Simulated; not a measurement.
The cost of calculations on CH2AlCl2F

CH2AlCl2F (SMILES [F][Al-]1([Cl])[CH2][Cl+]1) has 7 atoms, and is taken here as neutral and with spin multiplicity 1. A run at the CCSD(T)/def2-SVP level (92 basis functions) needed 11 s, on 1 thread of an AMD EPYC (Zen 3). Every run below took under a minute.

Neighbour distances include: Al–Cl 2.10 to 2.65 Å, C–Cl 1.88 Å, Al–F 1.65 Å, Al–C 1.94 Å. Single points, computed with an electronic-structure code. Each one ran with 1 thread of an AMD EPYC (Zen 3).

Method   Basis                       Energy (hartree)  Correlation energy (hartree)  HOMO–LUMO gap (eV)  Dipole (D)  Wall time  Notes
PBE0     def2-TZVPD (230 functions)  −1301.67580       –                             7.24                2.66        22 s       also forces
MP2      def2-TZVPP (216 functions)  −1300.51282       −0.86949                      –                   –           13 s       17 frozen orbitals
CCSD(T)  def2-SVP (92 functions)     −1299.76939       −0.70149                      –                   –           11 s       17 frozen orbitals

No ratio to PBE0/def2-TZVPD is drawn for MP2/def2-TZVPP or CCSD(T)/def2-SVP, since the runs differ in settings.

Another geometry was used too. Neighbour distances include: Al–Cl 2.02 to 2.30 Å, C–Cl 1.85 Å, Al–F 1.65 Å, Al–C 1.99 Å. Single point, computed with an electronic-structure code. Settings: def2-SVP (92 functions); no search from other starts. r²SCAN-D4 took 6.6 s on 1 thread of an AMD EPYC (Zen 3). Result: energy −1301.50836 hartree.

The CCSD(T)/def2-SVP run was launched with:
    dft run input.yaml --threads 1 --pin off --max-ram 2610MiB --events-out events.jsonl --progress --plain --runs-dir runs

Times are wall-clock times, each measured once on a host shared with other jobs, which makes it rough. The times of the program are those of a development build of December 2026. Unless noted, its times include a search for a lower state from other starts. Results belong to these settings; their convergence is not shown here.
